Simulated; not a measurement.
The cost of calculations on YAg6

YAg6 has 7 atoms, and is taken here with a charge of −1 and with spin multiplicity 1. A run at the RPA@PBE/def2-TZVPD level (280 basis functions) took 27 s, on 4 threads of an Arm Neoverse V2, building on an earlier run. Every run below took under a minute.

Neighbour distances: Ag–Ag 2.78 to 2.90 Å, Y–Ag 2.86 to 2.93 Å. Single points, computed with an electronic-structure code. Settings: no search from other starts. Each one ran with 4 threads of an Arm Neoverse V2.

Method      Basis                       Energy (hartree)  Correlation energy (hartree)  HOMO–LUMO gap (eV)  Wall time  Notes
BLYP-D4     def2-TZVPD (280 functions)  −920.35458        –                             0.64                8.5 s      core potential; started from an earlier run
PBE-D4      def2-TZVPD (280 functions)  −920.66044        –                             0.71                8.0 s      core potential; started from an earlier run; also forces
r²SCAN-D4   def2-TZVPD (280 functions)  −920.86393        –                             1.00                16 s       core potential; started from an earlier run
HF          STO-3G (189 functions)      −34177.03570      –                             5.13                24 s
PBE0-D4     def2-TZVPD (280 functions)  −920.48248        –                             1.74                13 s       core potential; started from an earlier run
r²SCAN0-D4  def2-TZVPD (280 functions)  −920.55682        –                             1.94                23 s       core potential; started from an earlier run
r²SCANh-D4  def2-TZVPD (280 functions)  −920.73901        –                             1.38                23 s       core potential; started from an earlier run
MP2         def2-TZVPD (280 functions)  −917.99523        −3.36001                      –                   16 s       no frozen orbitals; core potential; started from an earlier run
RPA@PBE     def2-TZVPD (280 functions)  −918.78003        −4.31155                      –                   27 s       no frozen orbitals; core potential; started from an earlier run

No ratio to PBE-D4/def2-TZVPD is drawn for the higher levels, since the runs differ in settings. The highest filled level lies above zero in at least one run, where the extra charge is then held only by the finite basis.

The RPA@PBE/def2-TZVPD run was launched with:
    dft run in.yaml --threads 4 --pin off --events-out ev --progress --plain --max-ram 4787MiB

Times are wall-clock times, each measured once on a shared host, where other jobs can slow it. The program was a development build of December 2026, and later builds may differ in speed. Results belong to these settings; their convergence is not shown here.
